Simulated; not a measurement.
# What PBE and r²SCAN cost for In2GeO3

The system is a crystal of composition In2GeO3. A run at the r²SCAN level (12 atoms, 8×8×4 k mesh) took 1.8 min, on 1 thread of an Arm Neoverse V2. Every run below took under five minutes.

Cell: 12 atoms, space group C2/m, edges of 5.377, 5.377 and 7.609 Å, angles of 96.8°, 96.8° and 120°, 15.42 Å³ per atom. Single points with forces and stress, run with an electronic-structure code. Settings: an 8×8×4 k mesh; no spin polarisation. Each one ran with 1 thread of an Arm Neoverse V2.
- PBE (plane waves to 420 eV with PAW; also bands on a path, DOS, populations and fields on a grid): 3.5 min; no gap, pressure 0.0 GPa, largest force 0.003 eV/Å
- r²SCAN (plane waves to 500 eV with PAW): 1.8 min; no gap, pressure −5.4 GPa, largest force 0.454 eV/Å

No cost ratio is given, since the runs differ in settings.

The r²SCAN run was launched with `dft run input.yaml --threads 1 --pin off --max-ram 2560MiB --backend cpu --events-out ev --progress --plain --runs-dir out`.

Times are wall-clock times, each measured once on a shared host, where other jobs can slow it. The times of the program are those of a development build of December 2026. Results belong to these settings; their convergence is not shown here.
